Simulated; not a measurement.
The cost of calculations on C5H8CuFN2

C5H8CuFN2 has 17 atoms, and is taken here as neutral and with spin multiplicity 3, which need not be its ground state. A run at the PBE0-D4/def2-TZVP level (341 basis functions) finished in 67 s, on 4 threads of an Intel Xeon Platinum 8259CL (Cascade Lake). Every run below took under five minutes.

Neighbour distances include: Cu–F 1.76 Å, Cu–C 1.85 Å, C–N 1.37 to 1.45 Å, C–C 1.37 Å. Single points, computed with an electronic-structure code. Settings: def2-TZVP (341 functions); unrestricted; no search from other starts. Each run used 4 threads of an Intel Xeon Platinum 8259CL (Cascade Lake).

Method     Energy (hartree)  Wall time  Notes
PBE-D4     −2044.58367       41 s       started from an earlier run
r²SCAN-D4  −2045.06034       73 s       started from an earlier run
PBE0-D4    −2044.58569       67 s

No ratio to PBE-D4 is drawn for r²SCAN-D4 or PBE0-D4, because of different settings or a start from an earlier run.

The PBE0-D4 run was launched with:
    dft run in.yaml --threads 4 --pin off --events-out ev --progress --plain --max-ram 4787MiB

Times are wall-clock times, each measured once on a host shared with other jobs, which makes it rough. The times of the program are those of a development build of December 2026. Results belong to these settings; their convergence is not shown here.
